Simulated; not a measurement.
# What r²SCAN and CCSD(T) cost for C4H9GaO

C4H9GaO (SMILES C[O][GaH][CH]1CC1) has 15 atoms, and is taken here as neutral and with spin multiplicity 1. A run at the CCSD(T)/def2-SVP level (147 basis functions) finished in 26 s, on 4 threads of an Arm Neoverse V2. Every run below took under a minute.

Neighbour distances include: Ga–O 1.80 Å, Ga–C 1.96 Å, C–O 1.40 Å, C–C 1.50 to 1.53 Å. Single points, computed with an electronic-structure code. Hardware for each run: 4 threads of an Arm Neoverse V2.
- MP2 (def2-TZVPP, 329 functions; 14 frozen orbitals): 6.0 s; energy −2156.03575 hartree, correlation energy −1.15068 hartree
- CCSD(T) (def2-SVP, 147 functions; 14 frozen orbitals): 26 s; energy −2155.41261 hartree, correlation energy −1.03757 hartree

No ratio is drawn from the two times, since the runs differ in settings.

Another geometry was used too. Neighbour distances include: Ga–O 1.71 Å, Ga–C 2.02 Å, C–O 1.41 Å, C–C 1.49 to 1.51 Å. Single point, computed with an electronic-structure code. Settings: def2-SVP (147 functions); no search from other starts. r²SCAN-D4 took 1.6 s on 4 threads of an Arm Neoverse V2. Result: energy −2157.31549 hartree.

The CCSD(T)/def2-SVP run was launched with `dft run input.yaml --threads 4 --pin off --max-ram 7830MiB --events-out events.jsonl --progress --plain --runs-dir runs`.

Each time is the wall time of a single run on a shared host, where other jobs can slow it. The program was a development build of December 2026, and later builds may differ in speed. Unless noted, its times include a search for a lower state from other starts. The results hold for the settings shown, and need not be converged.
